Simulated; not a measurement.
# B2H5O: results and run times by method

B2H5O has 8 atoms, and is taken here with a charge of +1 and with spin multiplicity 1. A run at the CCSD(T)/def2-TZVPP level (163 basis functions) needed 15 s, on 2 threads of an Arm Neoverse V2. Every run below took under a minute.

Neighbour distances: B–O 1.29 Å, B–B 1.52 Å, O–H 0.96 Å, B–H 1.17 to 1.43 Å. Single points, run with an electronic-structure code. Settings: def2-TZVPP (163 functions). Each run used 2 threads of an Arm Neoverse V2.

| Method | Energy (hartree) | Correlation energy (hartree) | HOMO–LUMO gap (eV) | Wall time | Notes |
| --- | --- | --- | --- | --- | --- |
| PBE-D4 | −127.52396 | – | – | 1.1 s |  |
| r²SCAN-D4 | −127.62026 | – | – | 2.3 s |  |
| B3LYP-D4 | −127.70757 | – | – | 1.6 s |  |
| PBE0-D4 | −127.53857 | – | 10.79 | 1.4 s |  |
| ωB97M-V | −127.62650 | – | – | 4.6 s |  |
| CCSD(T) | −127.41506 | −0.50345 | – | 15 s | 3 frozen orbitals |

On like hardware and at like settings, r²SCAN-D4 took about 2.0 times as long as PBE-D4, ωB97M-V about 4.0 times and CCSD(T) about 13 times.

The CCSD(T) run was launched with `dft run in.yaml --threads 2 --pin off --events-out ev --progress --plain --max-ram 4352MiB`.

Times are wall-clock times, each measured once on a shared host, where other jobs can slow it. The times of the program are those of a development build of December 2026. Unless noted, its times include a search for a lower state from other starts. The results hold for the settings shown, and need not be converged.
